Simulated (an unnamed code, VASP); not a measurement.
# How long does HSE06 take for BiS?

The system is a crystal of composition BiS. A run at the HSE06 level (4 atoms, 6×6×2 k mesh) needed 1.7 min in the unnamed code, on one NVIDIA H100 GPU and 2 threads of an AMD EPYC 7R13 (Zen 3).

Cell: 4 atoms, space group C2/m, edges of 3.996, 3.996 and 11.050 Å, angles of 96.1°, 96.1° and 89.1°, 43.62 Å³ per atom. Single points with forces and stress, run with the unnamed code. Settings: no spin polarisation.

| Method | Basis | k mesh | Gap (eV) | Largest force (eV/Å) | Wall time | Hardware | Notes |
| --- | --- | --- | --- | --- | --- | --- | --- |
| PBE | PAW, 420 eV | 7×7×3 | none | 0.079 | 6.3 s | 2 threads, Intel Xeon Platinum 8259CL (Cascade Lake) |  |
| r²SCAN | PAW, 500 eV | 7×7×3 | none | 0.191 | 88 s | 2 threads, AMD EPYC 7571 | also bands on a path and fields on a grid |
| HSE06 | PAW, 420 eV | 6×6×2 | none | 0.304 | 1.7 min | 1 × NVIDIA H100 + 2 threads, AMD EPYC 7R13 (Zen 3) | also bands on a path |
| PBE0 | PAW, 420 eV | 6×6×2 | none | 0.335 | 2.8 min | 1 × NVIDIA H100 + 2 threads, AMD EPYC 7R13 (Zen 3) |  |

No ratio to PBE is drawn for r²SCAN, HSE06 or PBE0, since the runs differ in hardware and settings.

The cell is the same as above. Single points with forces and stress, run with VASP 6.6.1. Settings: a 6×6×2 k mesh; no spin polarisation.

| Method | Basis | Gap (eV) | Pressure (GPa) | Largest force (eV/Å) | Hardware | Notes |
| --- | --- | --- | --- | --- | --- | --- |
| PBE | PAW (Bi_d, S), 500 eV | none | 0.2 | 0.051 | 1 MPI rank, Intel Xeon | also fields on a grid |
| r²SCAN | PAW (Bi_d, S), 550 eV | none | −0.4 | 0.162 | 1 MPI rank, Intel Xeon |  |
| HSE06 | PAW (Bi_d, S), 400 eV | none | −1.1 | 0.299 | 1 MPI rank, AMD EPYC (Zen 5) |  |

Each step of the HSE06 (VASP) run was launched with `mpirun -np 1 vasp_std > vasp.out`.

Each time is the wall time of a single run on a host shared with other jobs, which makes it rough. Other jobs may have used the GPU too. The unnamed code was a development build of December 2026, and later builds may differ in speed. Results belong to these settings; their convergence is not shown here.
